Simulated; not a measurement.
# Timings for COS4: SVWN5, RPA@PBE and more

COS4 (SMILES O=S=S.S=C=S) has 6 atoms, and is taken here as neutral and with spin multiplicity 1. A run at the RPA@PBE/def2-SVPD level (151 basis functions) took 9.9 s, on 1 thread of an Intel Xeon at 2.7 GHz.

Neighbour distances: S–S 1.91 Å, S–O 1.45 Å, C–S 1.54 to 1.56 Å. No bond of normal length joins CS2 and S2O, which come within 2.95 Å. Single points, run with an electronic-structure code. Settings: def2-SVPD (151 functions). Each one ran with 1 thread of an Intel Xeon at 2.7 GHz.

| Method | Energy (hartree) | Correlation energy (hartree) | Wall time | Notes |
| --- | --- | --- | --- | --- |
| SVWN5 | −1699.20047 | – | 3.9 s |  |
| HSE06 | −1704.77592 | – | 6.6 s |  |
| r²SCANh-D4 | −1705.31849 | – | 14 s |  |
| ωB97M-V | −1705.38260 | – | 20 s |  |
| B2PLYP | −1704.85684 | – | 14 s | 22 frozen orbitals |
| MP2 | −1703.09808 | −0.91444 | 14 s | 22 frozen orbitals |
| RPA@PBE | −1703.50792 | −1.39267 | 9.9 s | 22 frozen orbitals |

With matching settings and hardware, ωB97M-V took about 5.1 times as long as SVWN5, B2PLYP about 3.6 times and RPA@PBE about 2.5 times. No ratio to SVWN5 is drawn for MP2, because of searches for a lower state.

The RPA@PBE run was launched with `dft run input.yaml --threads 1 --pin off --max-ram 2610MiB --events-out events.jsonl --progress --plain --runs-dir runs`.

Each time is the wall time of a single run on a shared host, where other jobs can slow it. The program was a development build of December 2026, and later builds may differ in speed. Unless noted, its times include a search for a lower state from other starts. Results belong to these settings; their convergence is not shown here.
